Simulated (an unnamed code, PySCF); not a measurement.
# How long does CCSD(T) take for C3H5F3Si?

C3H5F3Si (SMILES FC(F)(F)C1C[SiH2]1) has 12 atoms, and is taken here as neutral and with spin multiplicity 1. A run at the CCSD(T)/def2-SVP level (127 basis functions) took 20 s in the unnamed code, on 2 threads of an Intel Xeon.

Neighbour distances include: Si–C 1.86 to 1.87 Å, C–F 1.34 Å, C–C 1.49 to 1.54 Å, Si–H 1.48 Å. NMR calculations, run with PySCF 2.14.0 (with in-house routines). Settings: density fitting. Hardware for each run: 1 thread of an Arm Neoverse V1.

| Method | Basis | Mean C shielding (ppm) | Mean H shielding (ppm) | HOMO–LUMO gap (eV) | Notes |
| --- | --- | --- | --- | --- | --- |
| OPBE | pcSseg-1 (151 functions) | 138.1 | 29.42 | 5.67 |  |
| PBE | pcSseg-1 (151 functions) | 130.7 | 29.41 | 5.56 |  |
| B3LYP | pcSseg-1 (151 functions) | 131.8 | 29.64 | 7.13 |  |
| PBE0 | def2-SVP (127 functions) | 149.1 | 29.67 | 7.73 | also field gradients |

Another geometry was used too. Neighbour distances include: Si–C 1.87 to 1.88 Å, C–F 1.34 to 1.35 Å, C–C 1.50 to 1.55 Å, Si–H 1.48 Å. Single points, run with the unnamed code. Each one ran with 2 threads of an Intel Xeon.

| Method | Basis | Energy (hartree) | Correlation energy (hartree) | Wall time | Notes |
| --- | --- | --- | --- | --- | --- |
| MP2 | def2-TZVPP (298 functions) | −705.27904 | −1.35703 | 14 s | 11 frozen orbitals |
| CCSD(T) | def2-SVP (127 functions) | −704.44362 | −1.12695 | 20 s | 11 frozen orbitals |

No cost ratio is given, since the runs differ in settings.

Another geometry was used too. Neighbour distances include: Si–C 1.88 to 1.90 Å, C–F 1.35 Å, C–C 1.48 to 1.54 Å, Si–H 1.45 Å. Single point, run with the unnamed code. Settings: def2-SVP (127 functions); no search from other starts. r²SCAN-D4 took 2.2 s on 2 threads of an Intel Xeon. Result: energy −705.69742 hartree.

The CCSD(T)/def2-SVP run was launched with `dft run input.yaml --threads 2 --pin off --max-ram 4350MiB --events-out events.jsonl --progress --plain --runs-dir runs`.

Each time is the wall time of a single run on a host shared with other jobs, which makes it rough. The unnamed code was a development build of December 2026, and later builds may differ in speed. Unless noted, its times include a search for a lower state from other starts. The results hold for the settings shown, and need not be converged.
